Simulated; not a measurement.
# How long does r²SCAN take for LaOsN3?

The system is a crystal of composition LaOsN3. A relaxation of cell and atoms at the r²SCAN level (10 atoms, 6×4×4 k mesh) finished in 51 s, on 8 threads of an Arm Neoverse V1.

Starting cell: 10 atoms, space group P2_1/m, edges of 3.850, 4.783 and 7.433 Å, angles of 90°, 97.1° and 90°, 13.58 Å³ per atom. Relaxations of cell and atoms, run with an electronic-structure code. Settings: no spin polarisation.
- PBE (plane waves to 420 eV with PAW; 8×6×4 mesh; also fields on a grid): 2.0 min on 8 threads of an Arm Neoverse N1; relaxed volume 13.42 Å³/atom, no gap
- PBEsol (plane waves to 420 eV with PAW; 6×4×4 mesh): 32 s on 8 threads of an Arm Neoverse V1; relaxed volume 12.87 Å³/atom, no gap
- r²SCAN (plane waves to 500 eV with PAW; 6×4×4 mesh): 51 s on 8 threads of an Arm Neoverse V1; relaxed volume 13.22 Å³/atom, no gap

No ratio to PBE is drawn for r²SCAN, since the runs differ in hardware and settings.

The r²SCAN run was launched with `dft run input.yaml --threads 8 --pin off --max-ram 14336MiB --backend cpu --events-out ev --progress --plain --runs-dir out`.

Each time is the wall time of a single run on a shared host, where other jobs can slow it. The times of the program are those of a development build of December 2026. Results belong to these settings; their convergence is not shown here.
